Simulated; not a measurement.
# SiNH5TeO2 at 2 levels of theory: results, times and hardware

SiNH5TeO2 (SMILES N[Si](O)(O)[TeH]) has 10 atoms, and is taken here as neutral and with spin multiplicity 1. A geometry optimisation at the B3LYP-D4/def2-SVP level (111 basis functions) finished in 83 s, on 1 thread of an Arm Neoverse V2. Every run below took under five minutes.

Neighbour distances at the start include: Si–Te 2.53 Å, Si–O 1.67 to 1.68 Å, Si–N 1.73 Å, Te–H 1.68 Å. Geometry optimisation, run with an electronic-structure code. Settings: def2-SVP (111 functions); core potential. B3LYP-D4 took 83 s on 1 thread of an Arm Neoverse V2. Result: energy −765.73040 hartree, dipole 1.84 D.

Neighbour distances at the start include: Si–Te 2.49 Å, Si–O 1.69 to 1.70 Å, Si–N 1.75 Å, Te–H 1.70 Å. Geometry optimisation, run with an electronic-structure code. Settings: def2-SVP (111 functions); core potential. PBE0-D4 took 49 s on 2 threads of an Intel Xeon Platinum 8375C (Ice Lake). Result: energy −765.28631 hartree, dipole 1.87 D.

The B3LYP-D4 run was launched with `dft run input.yaml --threads 1 --pin off --max-ram 2560MiB --backend cpu --events-out ev --progress --plain --runs-dir out`.

Times are wall-clock times, each measured once on a host shared with other jobs, which makes it rough. The program was a development build of December 2026, and later builds may differ in speed. Unless noted, its times include a search for a lower state from other starts. The results hold for the settings shown, and need not be converged.
